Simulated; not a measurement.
# LiTiSe2: results and run times by method

The system is a crystal of composition LiTiSe2. A relaxation of cell and atoms at the r²SCAN level (4 atoms, 15×15×8 k mesh) took 7.2 min, on 1 thread of an Arm Neoverse V1.

Starting cell: 4 atoms, space group P-3m1, edges of 3.680, 3.680 and 6.410 Å, angles of 90°, 90° and 120°, 18.79 Å³ per atom. Relaxations of cell and atoms, computed with an electronic-structure code. Further output: populations. Settings: a 15×15×8 k mesh; spin-polarised.
- PBE (plane waves to 420 eV with PAW): 4.5 min on 1 thread of an Arm Neoverse V2; relaxed volume 18.60 Å³/atom, no gap, net moment 0.50 μB
- r²SCAN (plane waves to 500 eV with PAW): 7.2 min on 1 thread of an Arm Neoverse V1; relaxed volume 18.79 Å³/atom, no gap, net moment 1.00 μB

No ratio is drawn from the two times, since the runs differ in hardware and settings.

The r²SCAN run was launched with `dft run input.yaml --threads 1 --pin off --max-ram 2560MiB --backend cpu --events-out ev --progress --plain --runs-dir out`.

Times are wall-clock times, each measured once on a shared host, where other jobs can slow it. The program was a development build of December 2026, and later builds may differ in speed. With spin, its times can include a search for a lower state. Some runs may not have reached the lowest state. The results hold for the settings shown, and need not be converged.
